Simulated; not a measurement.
# The cost of calculations on FeAl26As27

The system is a supercell of composition FeAl26As27 with a charge of −1 per cell. A run at the r²SCAN level (54 atoms, 2×2×2 k mesh) took 5.8 min, on 4 threads of an Arm Neoverse V1.

Cell: 54 atoms, edges of 12.008 Å, angles of 60°, 22.67 Å³ per atom. Single points with forces, stress, populations and field gradients, run with an electronic-structure code. Settings: a 2×2×2 k mesh; spin-polarised. Each one ran with 4 threads of an Arm Neoverse V1.

| Method | Basis | Gap (eV) | Largest force (eV/Å) | Net moment (μB) | Wall time | Notes |
| --- | --- | --- | --- | --- | --- | --- |
| PBE+U | PAW, 420 eV | 1.10 | 0.606 | 4.00 | 19 min | U = 4 eV on Fe |
| r²SCAN | PAW, 500 eV | none | 0.254 | 4.00 | 5.8 min |  |

No ratio is drawn from the two times, since the runs differ in settings.

The r²SCAN run was launched with `dft run input.yaml --threads 4 --pin off --max-ram 10240MiB --backend cpu --events-out ev --progress --plain --runs-dir out`.

Each time is the wall time of a single run on a shared host, where other jobs can slow it. The times of the program are those of a development build of December 2026. With spin, its times can include a search for a lower state. Gaps lie between the cell's highest filled and lowest empty level on the k mesh. Results belong to these settings; their convergence is not shown here.
